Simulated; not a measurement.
# The cost of calculations on Rb3Sr3Pb2

The system is a crystal of composition Rb3Sr3Pb2. A run at the r²SCAN level (8 atoms, 6×6×4 k mesh) needed 1.9 min, on 1 thread of an Arm Neoverse V2. Every run below took under five minutes.

Cell: 8 atoms, space group P-62m, edges of 7.822, 7.822 and 7.994 Å, angles of 90°, 90° and 120°, 52.95 Å³ per atom. Single points with forces and stress, computed with an electronic-structure code. Settings: no spin polarisation. Each run used 1 thread of an Arm Neoverse V2.

| Method | Basis | k mesh | Gap (eV) | Pressure (GPa) | Largest force (eV/Å) | Wall time |
| --- | --- | --- | --- | --- | --- | --- |
| PBE | PAW, 420 eV | 3×3×4 | none | 0.0 | 0.014 | 19 s |
| r²SCAN | PAW, 500 eV | 6×6×4 | none | −0.3 | 0.063 | 1.9 min |

No ratio is drawn from the two times, since the runs differ in settings.

The r²SCAN run was launched with `dft run input.yaml --threads 1 --pin off --max-ram 2560MiB --backend cpu --events-out ev --progress --plain --runs-dir out`.

Times are wall-clock times, each measured once on a host shared with other jobs, which makes it rough. The times of the program are those of a development build of December 2026. Results belong to these settings; their convergence is not shown here.
